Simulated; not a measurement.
# Timings for ThBiTe: PBE, HSE06 and more

The system is a crystal of composition ThBiTe. A run at the HSE06 level (6 atoms, 6×6×4 k mesh) finished in 3.5 min, on 4 threads of an Arm Neoverse V2. Every run below took under five minutes.

Cell: 6 atoms, space group P4/nmm, edges of 4.524, 4.524 and 9.248 Å, angles of 90°, 31.54 Å³ per atom. Single points with forces, stress, populations and fields on a grid, run with an electronic-structure code. Settings: a 6×6×4 k mesh; no spin polarisation. Each run used 4 threads of an Arm Neoverse V2.
- PBE (plane waves to 420 eV with PAW; also bands on a path, DOS and Bader charges): 33 s; no gap, pressure 0.0 GPa, largest force 0.003 eV/Å
- r²SCAN (plane waves to 500 eV with PAW): 14 s; no gap, pressure −0.2 GPa, largest force 0.141 eV/Å
- HSE06 (plane waves to 420 eV with PAW): 3.5 min; no gap, pressure −1.4 GPa, largest force 0.193 eV/Å

No ratio to PBE is drawn for r²SCAN or HSE06, since the runs differ in settings.

The HSE06 run was launched with `dft run input.yaml --threads 4 --pin off --max-ram 6144MiB --backend cpu --events-out ev --progress --plain --runs-dir out`.

Times are wall-clock times, each measured once on a host shared with other jobs, which makes it rough. The times of the program are those of a development build of December 2026. The results hold for the settings shown, and need not be converged.
